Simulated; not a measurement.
# Si2N2H7 at 2 levels of theory: results, times and hardware

Si2N2H7 (SMILES N=[SiH][NH2+][SiH3]) has 11 atoms, and is taken here with a charge of +1 and with spin multiplicity 1. A run at the r²SCAN-D4/def2-SVP level (99 basis functions) took 1.9 s, on 2 threads of an Intel Xeon Platinum 8259CL (Cascade Lake). Every run below took under ten seconds.

Neighbour distances: Si–N 1.60 to 1.88 Å, Si–H 1.45 to 1.46 Å, N–H 1.01 to 1.02 Å. Single points, computed with an electronic-structure code. Each run used 2 threads of an Intel Xeon Platinum 8259CL (Cascade Lake).

| Method | Basis | Energy (hartree) | HOMO–LUMO gap (eV) | Wall time | Notes |
| --- | --- | --- | --- | --- | --- |
| r²SCAN-D4 | def2-SVP (99 functions) | −692.04928 | 4.47 | 1.9 s | no search from other starts |
| HF | STO-3G (35 functions) | −682.57861 | – | 0.20 s |  |

No ratio is drawn from the two times, since the runs differ in settings.

The r²SCAN-D4/def2-SVP run was launched with `dft run input.yaml --threads 2 --pin off --max-ram 4350MiB --events-out events.jsonl --progress --plain --runs-dir runs`.

Each time is the wall time of a single run on a shared host, where other jobs can slow it. The times of the program are those of a development build of December 2026. Unless noted, its times include a search for a lower state from other starts. The results hold for the settings shown, and need not be converged.
